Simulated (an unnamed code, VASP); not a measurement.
# SnO2 at 2 levels of theory: results, times and hardware

The system is a periodic cell of composition SnO2. A run at the r²SCAN level (6 atoms, 6×6×9 k mesh) finished in 9.5 min in VASP, with 1 MPI rank on an Intel Xeon.

Cell: 6 atoms, edges of 4.723, 4.723 and 3.190 Å, angles of 90°, 11.86 Å³ per atom. Single point with forces and stress, computed with the unnamed code. Settings: plane waves to 560 eV with PAW; a 6×6×9 k mesh; no spin polarisation; LDA. Result: gap 1.17 eV, pressure 0.0 GPa, largest force 0.019 eV/Å.

Another cell: 6 atoms, edges of 4.760, 4.760 and 3.201 Å, angles of 90°, 12.09 Å³ per atom. Single point with forces and stress, computed with VASP 6.6.1. Settings: plane waves to 660 eV with PAW (O, Sn_d); a 6×6×9 k mesh; no spin polarisation. r²SCAN took 9.5 min with 1 MPI rank on an Intel Xeon. Result: gap 1.80 eV, pressure 0.8 GPa, largest force 0.035 eV/Å.

The time of r²SCAN includes a first step with PBE, which took 2.5 min.

Each step of the r²SCAN run was launched with `mpirun -np 1 vasp_std > vasp.out`.

Times are wall-clock times, each measured once on a shared host, where other jobs can slow it. Gaps are read on the k mesh, which can miss the band edges. Results belong to these settings; their convergence is not shown here.
